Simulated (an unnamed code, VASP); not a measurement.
# The cost of calculations on BeAuCl3

The system is a crystal of composition BeAuCl3. A relaxation of cell and atoms at the r²SCAN+rVV10 level (5 atoms, 6×6×6 k mesh) finished in 26 s in the unnamed code, on 2 threads of an Arm Neoverse V1.

Starting cell: 5 atoms, space group Pm-3m, edges of 4.920 Å, angles of 90°, 23.82 Å³ per atom. Relaxation of cell and atoms, run with the unnamed code. Settings: plane waves to 500 eV with PAW; a 6×6×6 k mesh; no spin polarisation. r²SCAN+rVV10 took 26 s on 2 threads of an Arm Neoverse V1. Result: relaxed volume 24.16 Å³/atom, no gap.

The cell is the same as at the start above. Single point, run with VASP 6.6.1. Settings: plane waves to 600 eV with PAW (Au, Be, Cl); a 4×4×4 k mesh; no spin polarisation; PBEsol with 1 MPI rank on an Intel Xeon. Result: no gap, pressure 0.0 GPa.

The r²SCAN+rVV10 run was launched with `dft run input.yaml --threads 2 --pin off --max-ram 2211MiB --backend cpu --events-out ev --progress --plain --runs-dir out`.

Times are wall-clock times, each measured once on a shared host, where other jobs can slow it. The times of the unnamed code are those of a development build of December 2026. Results belong to these settings; their convergence is not shown here.
